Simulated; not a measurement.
# The cost of calculations on C2H5B3N4O

C2H5B3N4O (SMILES N#CB1NBNB(C=O)N1) has 15 atoms, and is taken here as neutral and with spin multiplicity 1. A run at the CCSD(T)/def2-SVP level (165 basis functions) finished in 3.6 min, on 2 threads of an Intel Xeon at 2.5 GHz (Skylake/Cascade Lake). Every run below took under five minutes.

Neighbour distances include: C–O 1.21 Å, C–N 1.16 Å, B–N 1.42 to 1.43 Å, B–C 1.56 to 1.60 Å. Single points, run with an electronic-structure code. Each one ran with 2 threads of an Intel Xeon at 2.5 GHz (Skylake/Cascade Lake).

| Method | Basis | Energy (hartree) | Correlation energy (hartree) | Wall time | Notes |
| --- | --- | --- | --- | --- | --- |
| MP2 | def2-TZVPP (380 functions) | −447.40117 | −1.59639 | 66 s | 10 frozen orbitals |
| CCSD(T) | def2-SVP (165 functions) | −446.69530 | −1.39956 | 3.6 min | 10 frozen orbitals |

No ratio is drawn from the two times, since the runs differ in settings.

Another geometry was used too. Neighbour distances include: C–O 1.21 Å, C–N 1.15 Å, B–N 1.41 to 1.42 Å, B–C 1.53 to 1.60 Å. Single point, computed with an electronic-structure code. Settings: def2-SVP (165 functions); no search from other starts. r²SCAN-D4 took 7.8 s on 2 threads of an Intel Xeon at 2.5 GHz (Skylake/Cascade Lake). Result: energy −447.66459 hartree, HOMO–LUMO gap 2.99 eV.

The CCSD(T)/def2-SVP run was launched with `dft run input.yaml --threads 2 --pin off --max-ram 5220MiB --events-out events.jsonl --progress --plain --runs-dir runs`.

Times are wall-clock times, each measured once on a shared host, where other jobs can slow it. The times of the program are those of a development build of December 2026. Unless noted, its times include a search for a lower state from other starts. The results hold for the settings shown, and need not be converged.
